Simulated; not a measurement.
# CH3AlNNa: results and run times by method

CH3AlNNa has 7 atoms, and is taken here as neutral and with spin multiplicity 1. A run at the CCSD(T)/def2-TZVPP level (178 basis functions) took 33 s, on 2 threads of an Arm Neoverse V2.

Neighbour distances include: Na–Al 3.14 Å, Al–C 2.05 Å, Na–N 2.38 Å, Na–C 2.49 Å. Single points, run with an electronic-structure code. Settings: def2-TZVPP (178 functions). Hardware for each run: 2 threads of an Arm Neoverse V2.
- PBE-D4: 1.8 s; energy −499.08394 hartree
- r²SCAN-D4: 3.4 s; energy −499.34734 hartree
- B3LYP-D4: 2.4 s; energy −499.50889 hartree
- PBE0-D4: 2.2 s; energy −499.12625 hartree, HOMO–LUMO gap 5.93 eV
- ωB97M-V: 8.0 s; energy −499.39315 hartree
- CCSD(T) (8 frozen orbitals): 33 s; energy −498.58581 hartree, correlation energy −0.66010 hartree

On like hardware and at like settings, r²SCAN-D4 took about 1.9 times as long as PBE-D4, ωB97M-V about 4.6 times and CCSD(T) about 19 times.

The CCSD(T) run was launched with `dft run in.yaml --threads 2 --pin off --events-out ev --progress --plain --max-ram 4352MiB`.

Each time is the wall time of a single run on a shared host, where other jobs can slow it. The times of the program are those of a development build of December 2026. Unless noted, its times include a search for a lower state from other starts. Results belong to these settings; their convergence is not shown here.
